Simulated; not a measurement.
# Timings for Pb2S5: LDA, MP2 and more

Pb2S5 has 7 atoms, and is taken here with a charge of −1 and with spin multiplicity 2. A run at the MP2/def2-SVPD level (199 basis functions) needed 35 s, on 4 threads of an AMD EPYC 7571, building on an earlier run. Every run below took under a minute.

Neighbour distances: Pb–Pb 3.38 Å, Pb–S 2.63 to 2.90 Å, S–S 2.02 to 2.12 Å. Single points, run with an electronic-structure code. Settings: unrestricted; no search from other starts; core potential; started from an earlier run. Hardware for each run: 4 threads of an AMD EPYC 7571.

| Method | Basis | Energy (hartree) | Correlation energy (hartree) | Wall time | Notes |
| --- | --- | --- | --- | --- | --- |
| LDA | def2-SVP (142 functions) | −2369.02041 | – | 4.1 s |  |
| revPBE-D4 | def2-SVP (142 functions) | −2376.18711 | – | 9.5 s |  |
| r²SCAN-D4 | def2-SVP (142 functions) | −2376.41391 | – | 26 s |  |
| PBE0-D4 | def2-SVP (142 functions) | −2375.66887 | – | 20 s |  |
| MP2 | def2-SVPD (199 functions) | −2371.83248 | −0.90429 | 35 s | 33 frozen orbitals |

No ratio to LDA/def2-SVP is drawn for r²SCAN-D4/def2-SVP, PBE0-D4/def2-SVP or MP2/def2-SVPD, because of different settings or a start from an earlier run.

The MP2/def2-SVPD run was launched with `dft run in.yaml --threads 4 --pin off --events-out ev --progress --plain --max-ram 4787MiB`.

Times are wall-clock times, each measured once on a host shared with other jobs, which makes it rough. The times of the program are those of a development build of December 2026. The results hold for the settings shown, and need not be converged.
